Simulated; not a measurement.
Timings for C4N2NiO2: PBE, CCSD(T) and more

C4N2NiO2 has 9 atoms, and is taken here with a charge of +1 and with spin multiplicity 2. A run at the CCSD(T)/def2-SVP level (143 basis functions) took 17 min, on 4 threads of an Arm Neoverse N1, building on an earlier run.

Neighbour distances: Ni–C 1.83 to 1.84 Å, C–O 1.13 Å, C–N 1.16 Å. Single points, computed with an electronic-structure code. Settings: unrestricted; no search from other starts. Each run used 4 threads of an Arm Neoverse N1.

Method   Basis                      Energy (hartree)  Correlation energy (hartree)  Wall time  Notes
PBE-D4   def2-TZVP (293 functions)  −1919.82694       –                             38 s       started from an earlier run
PBE0-D4  def2-TZVP (293 functions)  −1919.74821       –                             87 s
CCSD(T)  def2-SVP (143 functions)   −1917.59569       −1.64185                      17 min     13 frozen orbitals; started from an earlier run

No ratio to PBE-D4/def2-TZVP is drawn for PBE0-D4/def2-TZVP or CCSD(T)/def2-SVP, since the runs differ in settings. ⟨S²⟩ of the unrestricted determinant reaches 1.16, against 0.75 for a pure spin state. The T1 diagnostic reaches 0.061, so coupled cluster is less dependable here than usual.

The CCSD(T)/def2-SVP run was launched with:
    dft run in.yaml --threads 4 --pin off --events-out ev --progress --plain --max-ram 8704MiB

Times are wall-clock times, each measured once on a shared host, where other jobs can slow it. The program was a development build of December 2026, and later builds may differ in speed. The results hold for the settings shown, and need not be converged.
